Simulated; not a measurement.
# What PBE and CCSD(T) cost for C6H5CuO

C6H5CuO has 13 atoms, and is taken here as neutral and with spin multiplicity 1. A run at the CCSD(T)/def2-SVP level (154 basis functions) needed 1.7 min, on 4 threads of an Intel Xeon at 2.5 GHz, building on an earlier run. Every run below took under five minutes.

Neighbour distances: Cu–C 1.77 to 2.20 Å, C–O 1.16 Å, C–C 1.43 Å, C–H 1.10 Å. Single points, run with an electronic-structure code. Settings: no search from other starts. Hardware for each run: 4 threads of an Intel Xeon at 2.5 GHz.

| Method | Basis | Energy (hartree) | Correlation energy (hartree) | HOMO–LUMO gap (eV) | Wall time | Notes |
| --- | --- | --- | --- | --- | --- | --- |
| PBE-D4 | def2-TZVP (292 functions) | −1946.93358 | – | 3.24 | 10 s | started from an earlier run |
| r²SCAN-D4 | def2-TZVP (292 functions) | −1947.36088 | – | 3.51 | 15 s | started from an earlier run |
| HF | def2-TZVP (292 functions) | −1943.99530 | – | 10.05 | 13 s | started from an earlier run |
| B3LYP-D4 | 6-31G (100 functions) | −1947.09318 | – | 4.50 | 4.4 s |  |
| CAM-B3LYP-D4 | def2-TZVP (292 functions) | −1947.47610 | – | 7.17 | 20 s | started from an earlier run |
| PBE0-D4 | def2-TZVP (292 functions) | −1946.93004 | – | 4.98 | 16 s | started from an earlier run |
| MP2 | def2-TZVP (292 functions) | −1945.66667 | −1.67135 | – | 37 s | 16 frozen orbitals; started from an earlier run |
| RPA@PBE | def2-TZVP (292 functions) | −1946.27792 | −2.40336 | – | 42 s | 16 frozen orbitals; started from an earlier run |
| CCSD(T) | def2-SVP (154 functions) | −1944.80134 | −1.37902 | – | 1.7 min | 16 frozen orbitals; started from an earlier run |

No ratio to PBE-D4/def2-TZVP is drawn for the higher levels, because of different settings or a start from an earlier run.

The CCSD(T)/def2-SVP run was launched with `dft run in.yaml --threads 4 --pin off --events-out ev --progress --plain --max-ram 4787MiB`.

Each time is the wall time of a single run on a host shared with other jobs, which makes it rough. The times of the program are those of a development build of December 2026. The results hold for the settings shown, and need not be converged.
